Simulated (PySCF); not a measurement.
# C6H12F2: results and run times by method

C6H12F2 (SMILES CCC(C)(CF)CF) has 20 atoms, and is taken here as neutral and with spin multiplicity 1. An NMR calculation at the PBE0/pcSseg-1 level (196 basis functions) took 29 s in PySCF, on 1 thread of an AMD EPYC 7B13 (Zen 3).

Neighbour distances: C–F 1.37 Å, C–C 1.52 to 1.54 Å, C–H 1.09 Å. NMR calculations with field gradients, run with PySCF 2.14.0 (with in-house routines). Settings: density fitting.
- PW91 (def2-SVP, 172 functions): 30 s on 1 thread of an Arm Neoverse V2; mean C shielding 147.1 ppm, mean H shielding 29.60 ppm, HOMO–LUMO gap 7.82 eV
- PBE0 (pcSseg-1, 196 functions): 29 s on 1 thread of an AMD EPYC 7B13 (Zen 3); mean C shielding 142.3 ppm, mean H shielding 29.55 ppm, HOMO–LUMO gap 10.15 eV

No cost ratio is given, since the runs differ in hardware and settings.

Times are wall-clock times, each measured once on a shared host, where other jobs can slow it. Results belong to these settings; their convergence is not shown here.
